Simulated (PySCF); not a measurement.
# Timings for C3H11BNOP: CAM-B3LYP and PBE0

C3H11BNOP (SMILES COB(P)N(C)C) has 18 atoms, and is taken here as neutral and with spin multiplicity 1. An NMR calculation at the PBE0/pcseg-1 level (157 basis functions) needed 19 s in PySCF, on 1 thread of an Arm Neoverse V1. Every run below took under a minute.

Neighbour distances include: B–P 1.95 Å, C–O 1.40 Å, B–O 1.36 Å, C–N 1.44 to 1.45 Å. NMR calculations, computed with PySCF 2.14.0 (with in-house routines). Settings: density fitting. Hardware for each run: 1 thread of an Arm Neoverse V1.

| Method | Basis | Mean C shielding (ppm) | Mean H shielding (ppm) | HOMO–LUMO gap (eV) | Wall time |
| --- | --- | --- | --- | --- | --- |
| CAM-B3LYP | pcSseg-1 (181 functions) | 139.4 | 29.02 | 9.69 | 35 s |
| PBE0 | pcseg-1 (157 functions) | 150.7 | 29.04 | 7.32 | 19 s |

No cost ratio is given, since the runs differ in settings.

Each time is the wall time of a single run on a shared host, where other jobs can slow it. Results belong to these settings; their convergence is not shown here.
